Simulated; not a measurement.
# What r²SCAN and CCSD(T) cost for C4H5BrO2Si

C4H5BrO2Si (SMILES Br[SiH2]Oc1ccoc1) has 13 atoms, and is taken here as neutral and with spin multiplicity 1. A run at the CCSD(T)/def2-SVP level (159 basis functions) finished in 83 s, on 2 threads of an Intel Xeon at 2.7 GHz.

Neighbour distances include: Si–Br 2.22 Å, Si–O 1.66 Å, C–O 1.34 to 1.35 Å, C–C 1.36 to 1.43 Å. Single points, computed with an electronic-structure code. Hardware for each run: 2 threads of an Intel Xeon at 2.7 GHz.

| Method | Basis | Energy (hartree) | Correlation energy (hartree) | Wall time | Notes |
| --- | --- | --- | --- | --- | --- |
| MP2 | def2-TZVPP (346 functions) | −3167.12309 | −1.48244 | 32 s | 20 frozen orbitals |
| CCSD(T) | def2-SVP (159 functions) | −3166.14819 | −1.28488 | 83 s | 20 frozen orbitals |

No cost ratio is given, since the runs differ in settings.

Another geometry was used too. Neighbour distances include: Si–Br 2.19 Å, Si–O 1.62 Å, C–O 1.34 Å, C–C 1.36 to 1.42 Å. Single point, run with an electronic-structure code. Settings: def2-SVP (159 functions); no search from other starts. r²SCAN-D4 took 3.3 s on 2 threads of an Intel Xeon at 2.7 GHz. Result: energy −3168.74223 hartree.

The CCSD(T)/def2-SVP run was launched with `dft run input.yaml --threads 2 --pin off --max-ram 5220MiB --events-out events.jsonl --progress --plain --runs-dir runs`.

Times are wall-clock times, each measured once on a host shared with other jobs, which makes it rough. The times of the program are those of a development build of December 2026. Unless noted, its times include a search for a lower state from other starts. The results hold for the settings shown, and need not be converged.
